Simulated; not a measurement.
SiH3SeBr: results and run times by method

SiH3SeBr (SMILES [SeH][SiH2]Br) has 6 atoms, and is taken here as neutral and with spin multiplicity 1. A run at the CCSD(T)/def2-TZVPP level (180 basis functions) needed 98 s, on 2 threads of an Arm Neoverse V1. Every run below took under five minutes.

Neighbour distances: Si–Br 2.22 Å, Si–Se 2.26 Å, Se–H 1.47 Å, Si–H 1.48 Å. Single points, computed with an electronic-structure code. Hardware for each run: 2 threads of an Arm Neoverse V1.

Method      Basis                       Energy (hartree)  Correlation energy (hartree)  HOMO–LUMO gap (eV)  Dipole (D)  Wall time  Notes
LDA         def2-TZVPP (180 functions)  −5258.92281       –                             4.78                –           1.4 s
BLYP-D4     def2-TZVPP (180 functions)  −5267.14882       –                             4.77                –           2.5 s
B97M-V      def2-TZVPP (180 functions)  −5266.11077       –                             5.44                –           11 s
r²SCAN-D4   def2-TZVPP (180 functions)  −5267.03558       –                             5.41                1.01        6.0 s      also forces
HSE06-D4    def2-TZVPP (180 functions)  −5266.38777       –                             6.09                –           4.6 s
PBE0-D4     def2-TZVPP (180 functions)  −5266.38728       –                             6.86                –           3.9 s
r²SCAN0-D4  def2-TZVPP (180 functions)  −5267.02490       –                             7.21                –           7.0 s
PBE-QIDH    def2-TZVPP (180 functions)  −5265.67264       –                             –                   –           7.0 s      23 frozen orbitals
MP2         def2-QZVPP (338 functions)  −5264.43877       −1.30564                      –                   –           23 s       23 frozen orbitals
RPA@PBE     def2-TZVPP (180 functions)  −5264.04157       −1.06483                      –                   –           5.5 s      23 frozen orbitals
CCSD(T)     def2-TZVPP (180 functions)  −5263.75321       −0.72595                      –                   –           98 s       23 frozen orbitals

At the same numerical settings on the same kind of machine, PBE-QIDH/def2-TZVPP took about 4.8 times as long as LDA/def2-TZVPP, RPA@PBE/def2-TZVPP about 3.8 times and CCSD(T)/def2-TZVPP about 68 times. No ratio to LDA/def2-TZVPP is drawn for r²SCAN-D4/def2-TZVPP or MP2/def2-QZVPP, since the runs differ in settings.

The CCSD(T)/def2-TZVPP run was launched with:
    dft run in.yaml --threads 2 --pin off --events-out ev --progress --plain --max-ram 4352MiB

Times are wall-clock times, each measured once on a shared host, where other jobs can slow it. The times of the program are those of a development build of December 2026. Unless noted, its times include a search for a lower state from other starts. The results hold for the settings shown, and need not be converged.
